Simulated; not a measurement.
# How long does r²SCAN take for C2H4FO?

C2H4FO (SMILES FC1C[OH+]1) has 8 atoms, and is taken here with a charge of +1 and with spin multiplicity 1. A run at the r²SCAN-D4/def2-SVP level (76 basis functions) took 1.5 s, on 1 thread of an Arm Neoverse V2.

Neighbour distances include: C–F 1.31 Å, C–O 1.45 Å, C–C 1.46 Å, O–H 0.99 Å. Single points, computed with an electronic-structure code. Each run used 1 thread of an Arm Neoverse V2.

| Method | Basis | Energy (hartree) | Wall time | Notes |
| --- | --- | --- | --- | --- |
| r²SCAN-D4 | def2-SVP (76 functions) | −252.99414 | 1.5 s | no search from other starts |
| HF | STO-3G (24 functions) | −248.74338 | 0.10 s |  |

No ratio is drawn from the two times, since the runs differ in settings.

The r²SCAN-D4/def2-SVP run was launched with `dft run input.yaml --threads 1 --pin off --max-ram 2610MiB --events-out events.jsonl --progress --plain --runs-dir runs`.

Times are wall-clock times, each measured once on a host shared with other jobs, which makes it rough. The times of the program are those of a development build of December 2026. Unless noted, its times include a search for a lower state from other starts. Results belong to these settings; their convergence is not shown here.
